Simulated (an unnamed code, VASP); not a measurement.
# The cost of calculations on Ga4AsP3

The system is an interface cell of composition Ga4AsP3. A run at the HSE06 level (8 atoms, 4×4×1 k mesh) needed 40 min in VASP, with 1 MPI rank on an Intel Xeon (Emerald Rapids).

Cell: 8 atoms, edges of 3.846, 3.846 and 11.073 Å, angles of 90°. Single points with forces and stress, run with VASP 6.6.1. Settings: plane waves to 400 eV with PAW (As, Ga_d, P); no spin polarisation.
- PBEsol (6×6×2 mesh): 90 s with 1 MPI rank on an Intel Xeon; gap 1.19 eV, largest force 0.022 eV/Å
- HSE06 (4×4×1 mesh): 40 min with 1 MPI rank on an Intel Xeon (Emerald Rapids); gap 1.95 eV, largest force 0.030 eV/Å

No cost ratio is given, since the runs differ in hardware and settings. The time of HSE06 includes a first step with PBE, which took 44 s.

The cell is the same as above. Single point with forces, populations and analysis of states, computed with the unnamed code. Settings: plane waves to 420 eV with PAW; a 4×4×1 k mesh; no spin polarisation. HSE06 result: gap 1.95 eV, largest force 0.029 eV/Å.

Each step of the HSE06 (VASP) run was launched with `mpirun -np 1 vasp_std > vasp.out`.

Times are wall-clock times, each measured once on a host shared with other jobs, which makes it rough. The unnamed code was a development build of December 2026. Gaps lie between the cell's highest filled and lowest empty level on the k mesh. Results belong to these settings; their convergence is not shown here.
